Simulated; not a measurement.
# What HF and r²SCAN cost for CuSi2H3Cl

CuSi2H3Cl has 7 atoms, and is taken here with a charge of +1 and with spin multiplicity 1. A run at the r²SCAN-D4/def2-SVP level (100 basis functions) took 2.6 s, on 1 thread of an Intel Xeon 6975P-C (Granite Rapids).

Neighbour distances include: Cu–Si 2.37 Å, Si–Cl 2.04 Å, Si–Si 2.37 Å, Cu–H 1.75 to 1.99 Å. Single points, computed with an electronic-structure code. Each one ran with 1 thread of an Intel Xeon 6975P-C (Granite Rapids).
- r²SCAN-D4 (def2-SVP, 100 functions; no search from other starts): 2.6 s; energy −2680.52495 hartree, HOMO–LUMO gap 0.23 eV
- HF (STO-3G, 48 functions): 2.0 s; energy −2647.50850 hartree

No ratio is drawn from the two times, since the runs differ in settings.

The r²SCAN-D4/def2-SVP run was launched with `dft run input.yaml --threads 1 --pin off --max-ram 2610MiB --events-out events.jsonl --progress --plain --runs-dir runs`.

Times are wall-clock times, each measured once on a shared host, where other jobs can slow it. The program was a development build of December 2026, and later builds may differ in speed. Unless noted, its times include a search for a lower state from other starts. Results belong to these settings; their convergence is not shown here.
